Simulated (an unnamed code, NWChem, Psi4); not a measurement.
# C3H4O2: results and run times by method

C3H4O2 (SMILES CC(=O)C=O) has 9 atoms, and is taken here as neutral and with spin multiplicity 1. A run at the CCSD(T)/def2-TZVPP level (211 basis functions) needed 94 s in the unnamed code, on 2 threads of an Arm Neoverse V2.

Neighbour distances: C–O 1.20 Å, C–C 1.49 to 1.53 Å, C–H 1.09 to 1.11 Å. Single points, computed with the unnamed code. Each run used 2 threads of an Arm Neoverse V2.

| Method | Basis | Energy (hartree) | Correlation energy (hartree) | HOMO–LUMO gap (eV) | Dipole (D) | Wall time | Notes |
| --- | --- | --- | --- | --- | --- | --- | --- |
| LDA | def2-TZVPP (211 functions) | −265.10572 | – | 1.95 | – | 1.1 s |  |
| BLYP-D4 | def2-TZVPP (211 functions) | −267.20801 | – | 2.14 | – | 1.9 s |  |
| B97M-V | def2-TZVPP (211 functions) | −267.21698 | – | 2.82 | – | 8.5 s |  |
| r²SCAN-D4 | def2-TZVPP (211 functions) | −267.11653 | – | 2.50 | 1.09 | 4.2 s | also forces |
| CAM-B3LYP-D4 | def2-TZVPP (211 functions) | −267.15244 | – | 7.48 | – | 2.8 s |  |
| HSE06-D4 | def2-TZVPP (211 functions) | −266.94733 | – | 3.97 | – | 2.6 s |  |
| PBE0-D4 | def2-TZVPP (211 functions) | −266.96091 | – | 4.77 | – | 2.4 s |  |
| B2PLYP | def2-TZVPP (211 functions) | −267.06155 | – | – | – | 4.8 s | 5 frozen orbitals |
| MP2 | def2-QZVPP (405 functions) | −266.76558 | −1.00327 | – | – | 20 s | 5 frozen orbitals |
| RPA@PBE | def2-TZVPP (211 functions) | −267.16275 | −1.46895 | – | – | 5.5 s | 5 frozen orbitals |
| CCSD(T) | def2-TZVPP (211 functions) | −266.74789 | −0.99761 | – | – | 94 s | 5 frozen orbitals |

With matching settings and hardware, B2PLYP/def2-TZVPP took about 4.1 times as long as LDA/def2-TZVPP, RPA@PBE/def2-TZVPP about 4.8 times and CCSD(T)/def2-TZVPP about 82 times. No ratio to LDA/def2-TZVPP is drawn for r²SCAN-D4/def2-TZVPP or MP2/def2-QZVPP, since the runs differ in settings.

Neighbour distances: C–O 1.20 Å, C–C 1.49 to 1.53 Å, C–H 1.09 to 1.11 Å. Single points, computed with Psi4 1.11. Settings: 6-31G* (78 functions).

| Method | Energy (hartree) | Correlation energy (hartree) | HOMO–LUMO gap (eV) | Dipole (D) | Hardware | Notes |
| --- | --- | --- | --- | --- | --- | --- |
| PBE | −266.83395 | – | 2.05 | 1.00 | 1 thread, AMD EPYC 9R45 (Zen 5) |  |
| r²SCAN | −266.99486 | – | 2.49 | 1.02 | 1 thread, AMD EPYC 9R45 (Zen 5) | also forces |
| HF | −265.63897 | – | 13.21 | 0.90 | 1 thread, Intel Xeon 6975P-C (Granite Rapids) | also forces |
| HSE06 | −266.86676 | – | 4.00 | 0.97 | 1 thread, Intel Xeon 6975P-C (Granite Rapids) |  |
| B2PLYP | −266.87861 | – | – | – | 1 thread, Intel Xeon 6975P-C (Granite Rapids) | 5 frozen orbitals; density fitting for correlation |
| MP2 | −266.35716 | −0.71819 | – | – | 1 thread, Intel Xeon 6975P-C (Granite Rapids) | 5 frozen orbitals |
| MP3 | −266.37189 | −0.73293 | – | – | 1 thread, Intel Xeon Platinum 8488C (Sapphire Rapids) | 5 frozen orbitals |
| CCSD | −266.38601 | −0.74705 | – | – | 1 thread, Intel Xeon 6975P-C (Granite Rapids) | 5 frozen orbitals |

MP2 gives 96 % of the correlation energy of CCSD.

The geometry is the same as just above. Single points, run with NWChem 7.3.0. Settings: 6-31G* (78 functions). Hardware for each run: 1 thread of an Intel Xeon 6975P-C (Granite Rapids).

| Method | Energy (hartree) | Correlation energy (hartree) | HOMO–LUMO gap (eV) | Dipole (D) | Notes |
| --- | --- | --- | --- | --- | --- |
| PBE | −266.83395 | – | – | – | also forces |
| HF | −265.63897 | – | 13.21 | 0.90 | also forces |
| PBE0 | −266.84334 | – | 4.79 | 0.97 | also forces |
| MP2 | −266.35716 | −0.71819 | – | – | 5 frozen orbitals; also forces |
| CCSD(T) | −266.41061 | −0.77164 | – | – | 5 frozen orbitals |

At the same numerical settings on the same kind of machine, PBE0 took about as long as PBE. No ratio to PBE is drawn for MP2 or CCSD(T), since the runs differ in settings. MP2 gives 93 % of the correlation energy of CCSD(T).

The CCSD(T)/def2-TZVPP run was launched with `dft run in.yaml --threads 2 --pin off --events-out ev --progress --plain --max-ram 4352MiB`.

Each time is the wall time of a single run on a shared host, where other jobs can slow it. The unnamed code was a development build of December 2026, and later builds may differ in speed. Unless noted, its times include a search for a lower state from other starts. Results belong to these settings; their convergence is not shown here.
